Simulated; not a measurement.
# Timings for WH2Cl4: PBE and PBE0

WH2Cl4 has 7 atoms, and is taken here as neutral and with spin multiplicity 1. A geometry optimisation at the PBE0/def2-SVP level (114 basis functions) took 23 s, on 2 threads of an Intel Xeon Platinum 8375C (Ice Lake). Every run below took under a minute.

Neighbour distances at the start: W–Cl 2.25 to 2.35 Å, W–H 1.67 to 1.70 Å. Geometry optimisation, computed with an electronic-structure code. Settings: def2-SVP (114 functions); core potential. PBE0 took 23 s on 2 threads of an Intel Xeon Platinum 8375C (Ice Lake). Result: energy −1908.02734 hartree, dipole 0.10 D.

Neighbour distances at the start: W–Cl 2.29 to 2.33 Å, W–H 1.71 Å. Geometry optimisation, run with an electronic-structure code. Settings: def2-SVP (114 functions); core potential. PBE took 6.0 s on 2 threads of an Intel Xeon 6975P-C (Granite Rapids). Result: energy −1907.94762 hartree, dipole 0.27 D.

The PBE0 run was launched with `dft run input.yaml --threads 2 --pin off --max-ram 3072MiB --backend cpu --events-out ev --progress --plain --runs-dir out`.

Times are wall-clock times, each measured once on a shared host, where other jobs can slow it. The program was a development build of December 2026, and later builds may differ in speed. Unless noted, its times include a search for a lower state from other starts. Results belong to these settings; their convergence is not shown here.
